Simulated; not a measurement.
# How long does PBE0 take for ZnSe2?

ZnSe2 has 3 atoms, and is taken here as neutral and with spin multiplicity 3, which need not be its ground state. A run at the PBE0-D4/def2-TZVPD level (165 basis functions) finished in 2.2 min, on 4 threads of an Arm Neoverse V2. Every run below took under five minutes.

Neighbour distances: Zn–Se 2.24 Å. Single points, computed with an electronic-structure code. Settings: def2-TZVPD (165 functions); unrestricted; no search from other starts. Each one ran with 4 threads of an Arm Neoverse V2.
- PBE-D4 (started from an earlier run): 4.4 s; energy −6581.54552 hartree
- r²SCAN-D4 (started from an earlier run): 71 s; energy −6582.48927 hartree
- PBE0-D4: 2.2 min; energy −6581.70860 hartree

No ratio to PBE-D4 is drawn for r²SCAN-D4 or PBE0-D4, because of different settings or a start from an earlier run.

The PBE0-D4 run was launched with `dft run in.yaml --threads 4 --pin off --events-out ev --progress --plain --max-ram 3916MiB`.

Each time is the wall time of a single run on a shared host, where other jobs can slow it. The times of the program are those of a development build of December 2026. The results hold for the settings shown, and need not be converged.
